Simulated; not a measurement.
# Timings for NbH3: PBE and r²SCAN

The system is a crystal of composition NbH3. A relaxation of cell and atoms at the r²SCAN level (4 atoms, 8×8×8 k mesh) needed 41 s, on 1 thread of an Arm Neoverse V2. Every run below took under a minute.

Starting cell: 4 atoms, space group I4/mmm, edges of 4.136 Å, angles of 135.6°, 135.6° and 64.7°, 8.55 Å³ per atom. Relaxation of cell and atoms, run with an electronic-structure code. Settings: plane waves to 500 eV with PAW; an 8×8×8 k mesh; no spin polarisation. r²SCAN took 41 s on 1 thread of an Arm Neoverse V2. Result: relaxed volume 6.25 Å³/atom, no gap.

Starting cell: 4 atoms, space group I4/mmm, edges of 4.071 Å, angles of 118.4°, 118.4° and 92.8°, 12.20 Å³ per atom. Relaxation of cell and atoms, run with an electronic-structure code. Settings: plane waves to 420 eV with PAW; a 5×5×5 k mesh; no spin polarisation. PBE took 14 s on 1 thread of an Intel Xeon at 2.7 GHz. Result: relaxed volume 6.83 Å³/atom, no gap.

The r²SCAN run was launched with `dft run input.yaml --threads 1 --pin off --max-ram 2560MiB --backend cpu --events-out ev --progress --plain --runs-dir out`.

Each time is the wall time of a single run on a shared host, where other jobs can slow it. The program was a development build of December 2026, and later builds may differ in speed. Results belong to these settings; their convergence is not shown here.
